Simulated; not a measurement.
# LiAsH: results and run times by method

LiAsH has 3 atoms, and is taken here as neutral and with spin multiplicity 4, which need not be its ground state. A run at the full CI/6-31G level (40 basis functions) took 1.9 min, on 1 thread of an Arm Neoverse V1. Every run below took under five minutes.

Neighbour distances: As–H 1.54 Å. No bond of normal length joins AsH and Li, which come within 3.55 Å. The geometry need not be a minimum. Single points, run with an electronic-structure code.

| Method | Basis | Energy (hartree) | Correlation energy (hartree) | Wall time | Hardware | Notes |
| --- | --- | --- | --- | --- | --- | --- |
| LDA | 6-31G (40 functions) | −2240.08706 | – | 0.75 s | 1 thread, Arm Neoverse V1 | unrestricted |
| PBE | 6-31G (40 functions) | −2243.17780 | – | 1.2 s | 1 thread, Arm Neoverse V1 | unrestricted |
| r²SCAN | 6-31G (40 functions) | −2243.51692 | – | 3.5 s | 1 thread, Arm Neoverse V1 | unrestricted |
| HF | 6-31G (40 functions) | −2241.84165 | – | 0.48 s | 1 thread, Arm Neoverse V1 | unrestricted |
| B3LYP | 6-31G (40 functions) | −2243.59455 | – | 1.7 s | 1 thread, Arm Neoverse V1 | unrestricted |
| PBE0 | 6-31G (40 functions) | −2243.25569 | – | 1.7 s | 1 thread, Arm Neoverse V1 | unrestricted |
| ωB97M-V | 6-31G (40 functions) | −2243.40324 | – | 7.5 s | 1 thread, Arm Neoverse V1 | unrestricted |
| B2PLYP | 6-31G (40 functions) | −2243.09713 | – | 1.8 s | 1 thread, Arm Neoverse V1 | 15 frozen orbitals; unrestricted |
| MP2 | def2-TZVP (68 functions) | −2242.28901 | −0.09519 | 3.2 s | 1 thread, Arm Neoverse V2 | 15 frozen orbitals; unrestricted; also forces |
| RPA@PBE | 6-31G (40 functions) | −2241.92906 | −0.09940 | 1.5 s | 1 thread, Arm Neoverse V1 | 15 frozen orbitals; unrestricted |
| SC-NEVPT2(5,5) | 6-31G (40 functions) | −2241.87940 | – | 1.1 s | 1 thread, Arm Neoverse V2 | frozen core; restricted open-shell |
| CCSD(T) | 6-31G (40 functions) | −2241.88711 | −0.04546 | 1.2 s | 1 thread, Arm Neoverse V1 | 15 frozen orbitals; unrestricted |
| CCSDT | 6-31G (40 functions) | −2242.02444 | −0.18279 | 12 s | 1 thread, Arm Neoverse V1 | 9 frozen orbitals; unrestricted; no search from other starts |
| CCSDT(Q) | 6-31G (40 functions) | −2241.88729 | −0.04563 | 4.0 s | 1 thread, Arm Neoverse V1 | 15 frozen orbitals; unrestricted |
| full CI | 6-31G (40 functions) | −2241.88724 | – | 1.9 min | 1 thread, Arm Neoverse V1 | 15 frozen orbitals; restricted open-shell |

No ratio to PBE/6-31G is drawn for the higher levels, because of different hardware or settings or searches for a lower state. CCSDT(Q)/6-31G lies 0.18 millihartree below CCSD(T)/6-31G.

The full CI/6-31G run was launched with `dft run in.yaml --threads 1 --pin off --events-out ev --progress --plain --max-ram 2393MiB`.

Times are wall-clock times, each measured once on a host shared with other jobs, which makes it rough. The times of the program are those of a development build of December 2026. Unless noted, its times include a search for a lower state from other starts. Results belong to these settings; their convergence is not shown here.
